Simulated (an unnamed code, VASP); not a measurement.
# How long does r²SCAN take for ThTe?

The system is a crystal of composition ThTe. A run at the r²SCAN level (2 atoms, 9×9×9 k mesh) finished in 4.3 min in VASP, with 1 MPI rank on an Intel Xeon Platinum 8375C (Ice Lake).

Cell: 2 atoms, space group Fm-3m, edges of 4.389 Å, angles of 60°, 29.89 Å³ per atom. Single point with forces and stress, computed with the unnamed code. Settings: plane waves to 420 eV with PAW; an 8×8×8 k mesh; no spin polarisation; LDA. Result: no gap, pressure 0.0 GPa.

Another cell: 2 atoms, space group Fm-3m, edges of 4.424 Å, angles of 60°, 30.62 Å³ per atom. Single point, computed with VASP 6.6.1. Settings: plane waves to 800 eV with PAW (Te, Th); a 9×9×9 k mesh; no spin polarisation. r²SCAN took 4.3 min with 1 MPI rank on an Intel Xeon Platinum 8375C (Ice Lake). Result: no gap, pressure 2.8 GPa.

The time of r²SCAN includes a first step with PBE, which took 65 s.

Each step of the r²SCAN run was launched with `mpirun -np 1 vasp_std > vasp.out`.

Each time is the wall time of a single run on a shared host, where other jobs can slow it. The unnamed code was a development build of December 2026. Results belong to these settings; their convergence is not shown here.
